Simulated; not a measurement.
# Si2NH4Br at 2 levels of theory: results, times and hardware

Si2NH4Br (SMILES [SiH3]N[Si]Br) has 8 atoms, and is taken here as neutral and with spin multiplicity 3, which need not be its ground state. A run at the PBE0/def2-TZVPD level (216 basis functions) finished in 30 s, on 2 threads of an Intel Xeon at 2.5 GHz (Skylake/Cascade Lake). Every run below took under a minute.

Neighbour distances: Si–Br 2.29 Å, Si–N 1.73 to 1.76 Å, Si–H 1.49 Å, N–H 1.02 Å. Single point, run with an electronic-structure code. Settings: def2-TZVPD (216 functions); unrestricted. PBE0 took 30 s on 2 threads of an Intel Xeon at 2.5 GHz (Skylake/Cascade Lake). Result: energy −3209.70493 hartree.

Another geometry was used too. Neighbour distances: Si–Br 2.29 Å, Si–N 1.72 to 1.74 Å, Si–H 1.46 Å, N–H 1.01 Å. Single point, computed with an electronic-structure code. Settings: def2-SVP (102 functions); unrestricted; no search from other starts. r²SCAN-D4 took 8.1 s on 2 threads of an Intel Xeon at 2.5 GHz (Skylake/Cascade Lake). Result: energy −3209.63487 hartree.

The PBE0/def2-TZVPD run was launched with `dft run input.yaml --threads 2 --pin off --max-ram 4350MiB --events-out events.jsonl --progress --plain --runs-dir runs`.

Times are wall-clock times, each measured once on a host shared with other jobs, which makes it rough. The times of the program are those of a development build of December 2026. Unless noted, its times include a search for a lower state from other starts. The results hold for the settings shown, and need not be converged.
